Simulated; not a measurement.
# Timings for C12H24O18Sn6: PBE, RPA@PBE and more

C12H24O18Sn6 has 60 atoms, and is taken here as neutral and with spin multiplicity 1. A run at the RPA@PBE/def2-SVP level (696 basis functions) took 17 s, on one NVIDIA H100 GPU and 4 threads of an AMD EPYC 7R13 (Zen 3), building on an earlier run.

Neighbour distances include: Sn–Sn 3.25 Å, Sn–O 2.11 to 2.20 Å, Sn–C 2.13 Å, C–O 1.26 Å. Single points, run with an electronic-structure code. Settings: no search from other starts. Hardware for each run: one NVIDIA H100 GPU and 4 threads of an AMD EPYC 7R13 (Zen 3).

| Method | Basis | Energy (hartree) | Correlation energy (hartree) | HOMO–LUMO gap (eV) | Wall time | Notes |
| --- | --- | --- | --- | --- | --- | --- |
| PBE-D4 | def2-SVP (696 functions) | −3108.92479 | – | 4.38 | 7.0 s | density fitting; core potential; started from an earlier run |
| r²SCAN-D4 | def2-SVP (696 functions) | −3110.44879 | – | 4.90 | 7.5 s | density fitting; core potential; started from an earlier run |
| HF | STO-3G (336 functions) | −37572.77938 | – | 14.29 | 8.5 s |  |
| PBE0-D4 | def2-SVP (696 functions) | −3108.97073 | – | 6.56 | 11 s | density fitting; core potential; started from an earlier run; also forces |
| B2PLYP | def2-SVP (696 functions) | −3107.51933 | – | – | 11 s | 54 frozen orbitals; density fitting; core potential; started from an earlier run |
| MP2 | def2-SVP (696 functions) | −3100.85359 | −5.65595 | – | 15 s | 54 frozen orbitals; core potential; started from an earlier run |
| RPA@PBE | def2-SVP (696 functions) | −3103.33270 | −8.66650 | – | 17 s | 54 frozen orbitals; core potential; started from an earlier run |

No ratio to PBE-D4/def2-SVP is drawn for the higher levels, because of different settings or a start from an earlier run.

The RPA@PBE/def2-SVP run was launched with `dft run in.yaml --threads 4 --pin off --events-out ev --progress --plain --max-ram 66560MiB --backend cuda --devices 0, --max-vram 37GiB`.

Each time is the wall time of a single run on a host shared with other jobs, which makes it rough. Other jobs may have used the GPU too. The times of the program are those of a development build of December 2026. Results belong to these settings; their convergence is not shown here.
